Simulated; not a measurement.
# How long does r²SCAN take for SnSiNH3Cl?

SnSiNH3Cl (SMILES [Cl][Sn]1[NH][SiH2]1) has 7 atoms, and is taken here as neutral and with spin multiplicity 2. A run at the r²SCAN-D4/def2-SVP level (91 basis functions) finished in 3.9 s, on 2 threads of an AMD EPYC 7R43 (Zen 3).

Neighbour distances include: Sn–Cl 2.38 Å, Sn–Si 2.79 Å, Sn–N 2.26 Å, Si–N 1.69 Å. Single points, run with an electronic-structure code. Settings: unrestricted. Each run used 2 threads of an AMD EPYC 7R43 (Zen 3).

| Method | Basis | Energy (hartree) | Wall time | Notes |
| --- | --- | --- | --- | --- |
| r²SCAN-D4 | def2-SVP (91 functions) | −1020.29505 | 3.9 s | no search from other starts; core potential |
| HF | STO-3G (53 functions) | −6758.96380 | 2.2 s |  |

No cost ratio is given, since the runs differ in settings.

The r²SCAN-D4/def2-SVP run was launched with `dft run input.yaml --threads 2 --pin off --max-ram 4350MiB --events-out events.jsonl --progress --plain --runs-dir runs`.

Times are wall-clock times, each measured once on a host shared with other jobs, which makes it rough. The program was a development build of December 2026, and later builds may differ in speed. Unless noted, its times include a search for a lower state from other starts. Results belong to these settings; their convergence is not shown here.
